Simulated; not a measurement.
# Ga32CP31 at 2 levels of theory: results, times and hardware

The system is a supercell of composition Ga32CP31. A run at the HSE06 level (64 atoms, 1×1×1 shifted k mesh) needed 79 s, on one NVIDIA H100 GPU and 4 threads of an AMD EPYC 7R13 (Zen 3). Every run below took under five minutes.

Cell: 64 atoms, edges of 10.877 Å, angles of 90°, 20.11 Å³ per atom. Single points with forces, populations and analysis of states, run with an electronic-structure code. Settings: a 1×1×1 shifted k mesh; spin-polarised; symmetry off. Each run used one NVIDIA H100 GPU and 4 threads of an AMD EPYC 7R13 (Zen 3).

| Method | Basis | Gap (eV) | Largest force (eV/Å) | Net moment (μB) | Wall time |
| --- | --- | --- | --- | --- | --- |
| r²SCAN | PAW, 500 eV | 0.04 | 0.058 | 0.94 | 9.6 s |
| HSE06 | PAW, 420 eV | – | 0.073 | – | 79 s |

No ratio is drawn from the two times, since the runs differ in settings. At one k point in this cell, the results of HSE06 may be off.

The HSE06 run was launched with `dft run in.yaml --threads 4 --pin off --max-ram 42750MiB --runs-dir r --events-out ev --progress --plain --backend cuda --devices 0, --max-vram 37GiB`.

Each time is the wall time of a single run on a shared host, where other jobs can slow it. Other jobs may have used the GPU too. The times of the program are those of a development build of December 2026. With spin, its times can include a search for a lower state. Gaps lie between the cell's highest filled and lowest empty level on the k mesh. The results hold for the settings shown, and need not be converged.
